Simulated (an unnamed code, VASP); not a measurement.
# The cost of calculations on Ti9N12

The system is a slab of composition Ti9N12. A run at the r²SCAN+rVV10 level (21 atoms, 9×9×1 k mesh) needed 13 s in the unnamed code, on one NVIDIA H100 GPU and 4 threads of an AMD EPYC 7R13 (Zen 3).

Cell: 21 atoms, edges of 5.175, 5.175 and 27.337 Å, angles of 90°, 90° and 120°. Single point with forces, run with the unnamed code. Settings: plane waves to 500 eV with PAW (an earlier set); a 9×9×1 k mesh; no spin polarisation. r²SCAN+rVV10 took 13 s on one NVIDIA H100 GPU and 4 threads of an AMD EPYC 7R13 (Zen 3). Result: gap 0.56 eV, largest force 4.290 eV/Å.

The forces show that the atoms are well away from equilibrium.

Another structure of this composition: 21 atoms, edges of 5.201, 5.201 and 27.484 Å, angles of 90°, 90° and 120°. Single point with forces and stress, computed with VASP 6.6.1. Settings: plane waves to 520 eV with PAW (N, Ti_sv); a 9×9×1 k mesh; no spin polarisation; PBE. Result: gap 1.07 eV, largest force 0.054 eV/Å.

Times are wall-clock times, each measured once on a host shared with other jobs, which makes it rough. Other jobs may have used the GPU too. The unnamed code was a development build of December 2026, and later builds may differ in speed. Gaps lie between the cell's highest filled and lowest empty level on the k mesh. The results hold for the settings shown, and need not be converged.
